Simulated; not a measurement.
# BeZr4Nb3: results and run times by method

The system is a crystal of composition BeZr4Nb3. A run at the r²SCAN level (8 atoms, 10×10×4 k mesh) needed 78 s, on 1 thread of an Arm Neoverse V1. Every run below took under five minutes.

Cell: 8 atoms, space group P4/mmm, edges of 3.417, 3.417 and 13.191 Å, angles of 90°, 19.25 Å³ per atom. Single points with forces and stress, run with an electronic-structure code. Settings: no spin polarisation. Each run used 1 thread of an Arm Neoverse V1.
- PBE (plane waves to 420 eV with PAW; 6×6×2 mesh): 9.6 s; no gap, pressure 0.0 GPa, largest force 0.131 eV/Å
- r²SCAN (plane waves to 500 eV with PAW; 10×10×4 mesh): 78 s; no gap, pressure −0.3 GPa, largest force 0.026 eV/Å

No ratio is drawn from the two times, since the runs differ in settings.

The r²SCAN run was launched with `dft run input.yaml --threads 1 --pin off --max-ram 2560MiB --backend cpu --events-out ev --progress --plain --runs-dir out`.

Times are wall-clock times, each measured once on a host shared with other jobs, which makes it rough. The program was a development build of December 2026, and later builds may differ in speed. Results belong to these settings; their convergence is not shown here.
